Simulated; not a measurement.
# Al6As7H20: results and run times by method

Al6As7H20 has 33 atoms, and is taken here with a charge of +1 and with spin multiplicity 1. A run at the RPA@PBE/def2-SVP level (432 basis functions) took 14 s, on one NVIDIA H100 GPU and 2 threads of an AMD EPYC 7R13 (Zen 3), building on an earlier run. Every run below took under a minute.

Neighbour distances: Al–As 2.46 to 2.57 Å, As–H 1.52 to 1.53 Å, Al–H 1.59 to 1.60 Å. Single points, computed with an electronic-structure code. Settings: no search from other starts. Hardware for each run: one NVIDIA H100 GPU and 2 threads of an AMD EPYC 7R13 (Zen 3).

| Method | Basis | Energy (hartree) | Correlation energy (hartree) | HOMO–LUMO gap (eV) | Wall time | Notes |
| --- | --- | --- | --- | --- | --- | --- |
| PBE-D4 | def2-TZVP (678 functions) | −17114.69120 | – | 3.63 | 8.5 s | density fitting; started from an earlier run |
| B97M-V | def2-TZVP (678 functions) | −17114.62824 | – | 3.97 | 11 s | density fitting; started from an earlier run |
| r²SCAN-D4 | def2-TZVP (678 functions) | −17117.64853 | – | 4.01 | 9.0 s | density fitting; started from an earlier run |
| HF | 6-31G (307 functions) | −17099.86611 | – | 11.01 | 10 s |  |
| B3LYP-D4 | 6-31G (307 functions) | −17115.56470 | – | 5.36 | 9.0 s |  |
| BHLYP-D4 | def2-TZVP (678 functions) | −17117.81811 | – | 7.22 | 10 s | density fitting; started from an earlier run |
| PBE0-D4 | def2-TZVP (678 functions) | −17115.31615 | – | 5.41 | 13 s | density fitting; started from an earlier run; also forces |
| MP2 | def2-SVP (432 functions) | −17102.32360 | −2.09925 | – | 9.5 s | 93 frozen orbitals; started from an earlier run |
| RPA@PBE | def2-SVP (432 functions) | −17103.41754 | −3.38675 | – | 14 s | 93 frozen orbitals; started from an earlier run |

No ratio to PBE-D4/def2-TZVP is drawn for the higher levels, because of different settings or a start from an earlier run.

The RPA@PBE/def2-SVP run was launched with `dft run in.yaml --threads 2 --pin off --events-out ev --progress --plain --max-ram 32768MiB --backend cuda --devices 0, --max-vram 18GiB`.

Times are wall-clock times, each measured once on a host shared with other jobs, which makes it rough. Other jobs may have used the GPU too. The times of the program are those of a development build of December 2026. Results belong to these settings; their convergence is not shown here.
